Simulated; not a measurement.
# The cost of calculations on InAlSnSiH2

InAlSnSiH2 has 6 atoms, and is taken here with a charge of +1 and with spin multiplicity 2. A run at the r²SCAN-D4/def2-SVP level (98 basis functions) needed 5.4 s, on 2 threads of an Intel Xeon 6975P-C (Granite Rapids). Every run below took under a minute.

Neighbour distances include: Sn–Si 2.59 Å, Al–Sn 2.69 Å, In–Al 3.14 Å, Al–Si 2.55 Å. Single points, computed with an electronic-structure code. Settings: unrestricted. Each one ran with 2 threads of an Intel Xeon 6975P-C (Granite Rapids).

| Method | Basis | Energy (hartree) | Wall time | Notes |
| --- | --- | --- | --- | --- |
| r²SCAN-D4 | def2-SVP (98 functions) | −937.21141 | 5.4 s | no search from other starts; core potential |
| HF | STO-3G (74 functions) | −12171.69116 | 14 s |  |

No cost ratio is given, since the runs differ in settings. ⟨S²⟩ of the unrestricted determinant reaches 1.25, against 0.75 for a pure spin state.

The r²SCAN-D4/def2-SVP run was launched with `dft run input.yaml --threads 2 --pin off --max-ram 4350MiB --events-out events.jsonl --progress --plain --runs-dir runs`.

Each time is the wall time of a single run on a shared host, where other jobs can slow it. The times of the program are those of a development build of December 2026. Unless noted, its times include a search for a lower state from other starts. Results belong to these settings; their convergence is not shown here.
